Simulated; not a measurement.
Si3H7OCl: results and run times by method

Si3H7OCl (SMILES O[SiH](Cl)[SiH2][SiH3]) has 12 atoms, and is taken here as neutral and with spin multiplicity 1. A run at the CCSD(T)/def2-TZVPP level (297 basis functions) needed 69 s, on 4 threads of an Intel Xeon 6975P-C (Granite Rapids). Every run below took under five minutes.

Neighbour distances include: Si–Cl 2.07 Å, Si–Si 2.34 Å, Si–O 1.64 Å, Si–H 1.48 to 1.49 Å. Single points, computed with an electronic-structure code. Hardware for each run: 4 threads of an Intel Xeon 6975P-C (Granite Rapids).

Method      Basis                       Energy (hartree)  Correlation energy (hartree)  HOMO–LUMO gap (eV)  Dipole (D)  Wall time  Notes
LDA         def2-TZVPP (297 functions)  −1402.72806       –                             5.14                –           1.0 s
BLYP-D4     def2-TZVPP (297 functions)  −1408.27026       –                             5.29                –           1.5 s
B97M-V      def2-TZVPP (297 functions)  −1407.92391       –                             5.72                –           6.0 s
r²SCAN-D4   def2-TZVPP (297 functions)  −1408.14115       –                             5.80                1.52        3.1 s      also forces
HSE06-D4    def2-TZVPP (297 functions)  −1407.66283       –                             6.47                –           2.9 s
PBE0-D4     def2-TZVPP (297 functions)  −1407.69486       –                             7.24                –           2.6 s
r²SCANh-D4  def2-TZVPP (297 functions)  −1408.13103       –                             6.50                –           3.8 s
B2PLYP      def2-TZVPP (297 functions)  −1407.73771       –                             –                   –           4.0 s      21 frozen orbitals
MP2         def2-QZVPP (547 functions)  −1406.33123       −0.87013                      –                   –           17 s       21 frozen orbitals
RPA@PBE     def2-TZVPP (297 functions)  −1406.75259       −1.41092                      –                   –           3.6 s      21 frozen orbitals
CCSD(T)     def2-TZVPP (297 functions)  −1406.32476       −0.90711                      –                   –           69 s       21 frozen orbitals

At the same numerical settings on the same kind of machine, B2PLYP/def2-TZVPP took about 4.0 times as long as LDA/def2-TZVPP, RPA@PBE/def2-TZVPP about 3.6 times and CCSD(T)/def2-TZVPP about 69 times. No ratio to LDA/def2-TZVPP is drawn for r²SCAN-D4/def2-TZVPP or MP2/def2-QZVPP, since the runs differ in settings.

The CCSD(T)/def2-TZVPP run was launched with:
    dft run in.yaml --threads 4 --pin off --events-out ev --progress --plain --max-ram 10444MiB

Each time is the wall time of a single run on a host shared with other jobs, which makes it rough. The program was a development build of December 2026, and later builds may differ in speed. Unless noted, its times include a search for a lower state from other starts. The results hold for the settings shown, and need not be converged.
